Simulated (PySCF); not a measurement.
# C2H9Ge2NO at 2 levels of theory: results, times and hardware

C2H9Ge2NO (SMILES O=CN[CH]([GeH3])[GeH3]) has 15 atoms, and is taken here as neutral and with spin multiplicity 1. An NMR calculation at the PBE0/pcSseg-1 level (195 basis functions) needed 34 s in PySCF, on 1 thread of an Arm Neoverse V2. Every run below took under a minute.

Neighbour distances include: Ge–C 1.98 to 1.99 Å, C–O 1.21 Å, C–N 1.35 to 1.45 Å, Ge–H 1.53 to 1.55 Å. NMR calculations, computed with PySCF 2.14.0 (with in-house routines). Settings: pcSseg-1 (195 functions); density fitting. Each run used 1 thread of an Arm Neoverse V2.

| Method | Mean C shielding (ppm) | Mean H shielding (ppm) | HOMO–LUMO gap (eV) | Wall time | Notes |
| --- | --- | --- | --- | --- | --- |
| PBE0 | 90.2 | 26.71 | 7.52 | 34 s | continuum solvent, dimethylsulfoxide |
| ωB97X-D | 91.9 | 27.03 | 11.22 | 45 s |  |

No ratio is drawn from the two times, since the runs differ in settings.

Times are wall-clock times, each measured once on a host shared with other jobs, which makes it rough. Results belong to these settings; their convergence is not shown here.
